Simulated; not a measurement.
# What PBE and r²SCAN cost for KBa2Cl3

The system is a crystal of composition KBa2Cl3. A run at the r²SCAN level (6 atoms, 12×12×4 k mesh) took 55 s, on 1 thread of an Intel Xeon Platinum 8259CL (Cascade Lake).

Cell: 6 atoms, space group P-3m1, edges of 4.483, 4.483 and 11.351 Å, angles of 90°, 90° and 120°, 32.92 Å³ per atom. Single points with forces and stress, computed with an electronic-structure code. Settings: a 12×12×4 k mesh; no spin polarisation. Each one ran with 1 thread of an Intel Xeon Platinum 8259CL (Cascade Lake).
- PBE (plane waves to 420 eV with PAW; also bands on a path, DOS, Bader charges, populations and fields on a grid): 2.3 min; no gap, pressure 0.0 GPa, largest force 0.005 eV/Å
- r²SCAN (plane waves to 500 eV with PAW): 55 s; no gap, pressure −0.6 GPa, largest force 0.036 eV/Å

No ratio is drawn from the two times, since the runs differ in settings.

The r²SCAN run was launched with `dft run input.yaml --threads 1 --pin off --max-ram 2560MiB --backend cpu --events-out ev --progress --plain --runs-dir out`.

Times are wall-clock times, each measured once on a host shared with other jobs, which makes it rough. The program was a development build of December 2026, and later builds may differ in speed. Results belong to these settings; their convergence is not shown here.
